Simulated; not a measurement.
# What PBE and CCSDT(Q) cost for AlNH2

AlNH2 has 4 atoms, and is taken here with a charge of +1 and with spin multiplicity 4, which need not be its ground state. A run at the CCSDT(Q)/cc-pVTZ level (92 basis functions) took 8.5 s, on one NVIDIA H100 GPU and 2 threads of an AMD EPYC 7R13 (Zen 3).

Neighbour distances: Al–N 1.77 Å, N–H 1.01 Å. Single points, run with an electronic-structure code.

| Method | Basis | Energy (hartree) | Correlation energy (hartree) | Wall time | Hardware | Notes |
| --- | --- | --- | --- | --- | --- | --- |
| PBE | cc-pVTZ (92 functions) | −297.75842 | – | 4.0 s | 1 × NVIDIA H100 + 2 threads, AMD EPYC 7R13 (Zen 3) | unrestricted |
| r²SCAN | cc-pVTZ (92 functions) | −297.91745 | – | 4.2 s | 1 × NVIDIA H100 + 2 threads, AMD EPYC 7R13 (Zen 3) | unrestricted; also forces |
| HF | cc-pVTZ (92 functions) | −297.20871 | – | 2.5 s | 1 thread, AMD EPYC 7R13 (Zen 3) | unrestricted |
| B3LYP | cc-pVTZ (92 functions) | −297.98640 | – | 2.1 s | 1 × NVIDIA H100 + 2 threads, AMD EPYC 7R13 (Zen 3) | unrestricted |
| PBE0 | cc-pVTZ (92 functions) | −297.79238 | – | 3.3 s | 1 × NVIDIA H100 + 2 threads, AMD EPYC 7R13 (Zen 3) | unrestricted; also forces |
| ωB97X-V | cc-pVTZ (92 functions) | −297.89869 | – | 3.2 s | 1 × NVIDIA H100 + 2 threads, AMD EPYC 7R13 (Zen 3) | unrestricted |
| B2PLYP | cc-pVTZ (92 functions) | −297.80786 | – | 4.5 s | 1 × NVIDIA H100 + 2 threads, AMD EPYC 7R13 (Zen 3) | 6 frozen orbitals; unrestricted |
| RPA@PBE | cc-pVTZ (92 functions) | −297.56542 | −0.37395 | 2.8 s | 1 × NVIDIA H100 + 2 threads, AMD EPYC 7R13 (Zen 3) | 6 frozen orbitals; unrestricted |
| CCSD(T) | cc-pVTZ (92 functions) | −297.42669 | −0.21797 | 5.5 s | 1 × NVIDIA H100 + 2 threads, AMD EPYC 7R13 (Zen 3) | 6 frozen orbitals; unrestricted; also forces |
| CCSD(T) | def2-QZVPP (187 functions) | −297.44861 | −0.23074 | 86 s | 4 threads, Arm Neoverse V2 | 6 frozen orbitals; unrestricted |
| CCSDT(Q) | cc-pVTZ (92 functions) | −297.42741 | −0.21869 | 8.5 s | 1 × NVIDIA H100 + 2 threads, AMD EPYC 7R13 (Zen 3) | 6 frozen orbitals; unrestricted |
| CCSDTQ | 6-31G (26 functions) | −297.23874 | −0.10530 | 35 s | 1 × NVIDIA H100 + 2 threads, AMD EPYC 7R13 (Zen 3) | 6 frozen orbitals; unrestricted |
| full CI | 6-31G (26 functions) | −297.23870 | – | 12 s | 1 × NVIDIA H100 + 2 threads, AMD EPYC 7R13 (Zen 3) | 6 frozen orbitals; restricted open-shell |

No ratio to PBE/cc-pVTZ is drawn for the higher levels, because of different hardware or settings or searches for a lower state. CCSDT(Q)/cc-pVTZ lies 0.72 millihartree below CCSD(T)/cc-pVTZ.

The CCSDT(Q)/cc-pVTZ run was launched with `dft run in.yaml --threads 2 --pin off --events-out ev --progress --plain --max-ram 16896MiB --backend cuda --devices 0, --max-vram 18GiB`.

Times are wall-clock times, each measured once on a shared host, where other jobs can slow it. Other jobs may have used the GPU too. The program was a development build of December 2026, and later builds may differ in speed. Unless noted, its times include a search for a lower state from other starts. Results belong to these settings; their convergence is not shown here.
